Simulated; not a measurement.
# Timings for C4H2BrClS: r²SCAN, CCSD(T) and more

C4H2BrClS (SMILES Clc1ccsc1Br) has 9 atoms, and is taken here as neutral and with spin multiplicity 1. A run at the CCSD(T)/def2-SVP level (134 basis functions) took 32 s, on 2 threads of an Arm Neoverse V2.

Neighbour distances include: C–Br 1.87 Å, C–Cl 1.73 Å, C–S 1.73 to 1.74 Å, C–C 1.37 to 1.43 Å. Single points, computed with an electronic-structure code. Each one ran with 2 threads of an Arm Neoverse V2.
- MP2 (def2-TZVPP, 284 functions; 23 frozen orbitals): 12 s; energy −3583.39662 hartree, correlation energy −1.27054 hartree
- CCSD(T) (def2-SVP, 134 functions; 23 frozen orbitals): 32 s; energy −3582.43090 hartree, correlation energy −1.09230 hartree

No ratio is drawn from the two times, since the runs differ in settings.

Another geometry was used too. Neighbour distances include: C–Br 1.87 Å, C–Cl 1.71 Å, C–S 1.72 to 1.73 Å, C–C 1.36 to 1.42 Å. Single point, computed with an electronic-structure code. Settings: def2-SVP (134 functions); no search from other starts. r²SCAN-D4 took 2.9 s on 2 threads of an Arm Neoverse V2. Result: energy −3585.31478 hartree, HOMO–LUMO gap 4.34 eV.

The CCSD(T)/def2-SVP run was launched with `dft run input.yaml --threads 2 --pin off --max-ram 5220MiB --events-out events.jsonl --progress --plain --runs-dir runs`.

Times are wall-clock times, each measured once on a shared host, where other jobs can slow it. The program was a development build of December 2026, and later builds may differ in speed. Unless noted, its times include a search for a lower state from other starts. Results belong to these settings; their convergence is not shown here.
